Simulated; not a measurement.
# Timings for GaAlN2H2: HF and r²SCAN

GaAlN2H2 has 6 atoms, and is taken here as neutral and with spin multiplicity 1. A run at the r²SCAN-D4/def2-SVP level (88 basis functions) took 1.2 s, on 2 threads of an Intel Xeon Platinum 8375C (Ice Lake). Every run below took under ten seconds.

Neighbour distances include: Ga–N 1.98 to 2.21 Å, Al–N 1.74 to 1.82 Å, N–N 1.65 Å, Al–H 1.51 Å. Single points, run with an electronic-structure code. Hardware for each run: 2 threads of an Intel Xeon Platinum 8375C (Ice Lake).

| Method | Basis | Energy (hartree) | HOMO–LUMO gap (eV) | Wall time | Notes |
| --- | --- | --- | --- | --- | --- |
| r²SCAN-D4 | def2-SVP (88 functions) | −2277.43756 | 3.40 | 1.2 s | no search from other starts |
| HF | STO-3G (39 functions) | −2248.45349 | – | 0.74 s |  |

No cost ratio is given, since the runs differ in settings.

The r²SCAN-D4/def2-SVP run was launched with `dft run input.yaml --threads 2 --pin off --max-ram 4350MiB --events-out events.jsonl --progress --plain --runs-dir runs`.

Times are wall-clock times, each measured once on a shared host, where other jobs can slow it. The times of the program are those of a development build of December 2026. Unless noted, its times include a search for a lower state from other starts. The results hold for the settings shown, and need not be converged.
